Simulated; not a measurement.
# SiN2H5Br at 2 levels of theory: results, times and hardware

SiN2H5Br (SMILES Br.[H]N=[SiH]N) has 9 atoms, and is taken here as neutral and with spin multiplicity 1. A run at the r²SCAN-D4/def2-SVP level (103 basis functions) needed 3.6 s, on 1 thread of an Arm Neoverse V1.

Neighbour distances: Si–N 1.61 to 1.74 Å, Br–H 1.47 Å, Si–H 1.45 Å, N–H 1.01 Å. No bond of normal length joins HBr and SiN2H4, which come within 1.67 Å. Single points, run with an electronic-structure code. Each run used 1 thread of an Arm Neoverse V1.

| Method | Basis | Energy (hartree) | Wall time | Notes |
| --- | --- | --- | --- | --- |
| r²SCAN-D4 | def2-SVP (103 functions) | −2975.57441 | 3.6 s | no search from other starts |
| HF | STO-3G (42 functions) | −2940.55813 | 0.30 s |  |

No cost ratio is given, since the runs differ in settings.

The r²SCAN-D4/def2-SVP run was launched with `dft run input.yaml --threads 1 --pin off --max-ram 2610MiB --events-out events.jsonl --progress --plain --runs-dir runs`.

Each time is the wall time of a single run on a host shared with other jobs, which makes it rough. The times of the program are those of a development build of December 2026. Unless noted, its times include a search for a lower state from other starts. The results hold for the settings shown, and need not be converged.
